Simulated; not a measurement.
# The cost of calculations on ZrNbB2

The system is a crystal of composition ZrNbB2. A run at the r²SCAN level (4 atoms, 8×8×8 k mesh) needed 29 s, on 2 threads of an Arm Neoverse V1. Every run below took under a minute.

Cell: 4 atoms, space group Amm2, edges of 3.193, 4.901 and 4.901 Å, angles of 40.9°, 90° and 90°, 12.56 Å³ per atom. Single points with forces, stress and bands on a path, computed with an electronic-structure code. Settings: an 8×8×8 k mesh; no spin polarisation. Hardware for each run: 2 threads of an Arm Neoverse V1.

| Method | Basis | Gap (eV) | Pressure (GPa) | Largest force (eV/Å) | Wall time |
| --- | --- | --- | --- | --- | --- |
| LDA | all-electron LAPW | none | −10.6 | 0.145 | 57 s |
| PBEsol | all-electron LAPW | none | −6.5 | 0.080 | 51 s |
| r²SCAN | PAW, 500 eV | none | −2.0 | 0.036 | 29 s |

No ratio to LDA is drawn for r²SCAN, since the runs differ in settings.

The r²SCAN run was launched with `dft run input.yaml --threads 2 --pin off --max-ram 5632MiB --backend cpu --events-out ev --progress --plain --runs-dir out`.

Times are wall-clock times, each measured once on a host shared with other jobs, which makes it rough. The program was a development build of December 2026, and later builds may differ in speed. The results hold for the settings shown, and need not be converged.
